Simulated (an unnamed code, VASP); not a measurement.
# How long does r²SCAN take for Si16H?

The system is a supercell of composition Si16H. A relaxation of the atoms at the r²SCAN level (17 atoms, 2×2×2 k mesh) needed 9.1 min in the unnamed code, on 2 threads of an AMD EPYC 7R13 (Zen 3).

Starting cell: 17 atoms, edges of 7.679 Å, angles of 60°, 18.84 Å³ per atom. Relaxation of the atoms, computed with the unnamed code. Settings: plane waves to 500 eV with PAW; a 2×2×2 k mesh; spin-polarised. r²SCAN took 9.1 min on 2 threads of an AMD EPYC 7R13 (Zen 3). Result: no gap.

Cell: 17 atoms, edges of 7.679 Å, angles of 60°, 18.84 Å³ per atom. Its atoms' positions may differ from those above. Single point with forces, stress and populations, computed with VASP 6.6.1. Settings: plane waves to 400 eV with PAW (H, Si); a 2×2×2 k mesh; spin-polarised; PBE-D3(BJ). Result: no gap, pressure 0.0 GPa, largest force 0.014 eV/Å.

The r²SCAN run was launched with `dft run input.yaml --threads 2 --pin off --max-ram 5120MiB --backend cpu --events-out ev --progress --plain --runs-dir out`.

Each time is the wall time of a single run on a shared host, where other jobs can slow it. The unnamed code was a development build of December 2026, and later builds may differ in speed. The 2×2×2 mesh is coarse, and a denser one would cost more. Some runs may not have reached the lowest state. Results belong to these settings; their convergence is not shown here.
